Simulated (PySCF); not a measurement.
# How long does MP2 take for C2H7BCl?

C2H7BCl (SMILES [BH3-]C(C)Cl) has 11 atoms, and is taken here with a charge of −1 and with spin multiplicity 1. A run at the MP2/def2-SVPD level (143 basis functions) took 67 s in PySCF, on 1 thread of an Intel Xeon at 2.7 GHz.

Neighbour distances include: C–Cl 1.81 Å, C–C 1.52 Å, B–C 1.65 Å, C–H 1.09 to 1.10 Å. Single points with forces, run with PySCF 2.14.0. Each run used 1 thread of an Intel Xeon at 2.7 GHz.
- r²SCAN (3-21G, 54 functions): 27 s; energy −562.58267 hartree, HOMO–LUMO gap 6.80 eV
- HF (def2-SVP, 95 functions): 8.7 s; energy −563.76704 hartree, HOMO–LUMO gap 14.46 eV
- B3LYP (6-31G*, 78 functions; Cartesian functions): 31 s; energy −565.50228 hartree, HOMO–LUMO gap 7.86 eV
- PBE0 (def2-SVP, 95 functions): 45 s; energy −564.98736 hartree, HOMO–LUMO gap 8.23 eV
- MP2 (def2-SVPD, 143 functions; 8 frozen orbitals): 67 s; energy −564.36466 hartree, correlation energy −0.58000 hartree

On like hardware and at like settings, PBE0/def2-SVP took about 5.1 times as long as HF/def2-SVP. No ratio to HF/def2-SVP is drawn for B3LYP/6-31G* or MP2/def2-SVPD, since the runs differ in settings.

The MP2/def2-SVPD run was launched with `OMP_NUM_THREADS=1 python calc.py`.

Each time is the wall time of a single run on a host shared with other jobs, which makes it rough. Results belong to these settings; their convergence is not shown here.
